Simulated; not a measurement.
The cost of calculations on Na32H31

The system is a supercell of composition Na32H31 with a charge of −1 per cell. A run at the HSE06 level (63 atoms, 1×1×1 shifted k mesh) needed 55 s, on one NVIDIA H100 GPU and 2 threads of an AMD EPYC 7R13 (Zen 3).

Cell: 63 atoms, edges of 9.586 Å, angles of 90°, 13.98 Å³ per atom. Single point with forces, populations, fields on a grid and analysis of states, run with an electronic-structure code. Settings: plane waves to 420 eV with PAW; a 1×1×1 shifted k mesh; no spin polarisation; symmetry off. HSE06 took 55 s on one NVIDIA H100 GPU and 2 threads of an AMD EPYC 7R13 (Zen 3). Result: largest force 0.023 eV/Å.

At one k point in this cell, the results of HSE06 may be off. A busy host probably lengthened the run of HSE06.

Starting cell: 63 atoms, edges of 9.586 Å, angles of 90°, 13.98 Å³ per atom. Its atoms' positions may differ from those above. Relaxation of the atoms, run with an electronic-structure code. Further output: populations. Settings: plane waves to 420 eV with PAW; a 1×1×1 shifted k mesh; no spin polarisation; symmetry off. PBEsol took 26 s on one NVIDIA H100 GPU and 2 threads of an AMD EPYC 7R13 (Zen 3). Result: gap 1.20 eV.

A busy host probably lengthened the run of PBEsol.

The HSE06 run was launched with:
    dft run in.yaml --threads 2 --pin off --max-ram 30400MiB --runs-dir r --events-out ev --progress --plain --backend cuda --devices 0, --max-vram 18GiB

Times are wall-clock times, each measured once on a shared host, where other jobs can slow it. Other jobs may have used the GPU too. The times of the program are those of a development build of December 2026. Gaps lie between the cell's highest filled and lowest empty level on the k mesh. Results belong to these settings; their convergence is not shown here.
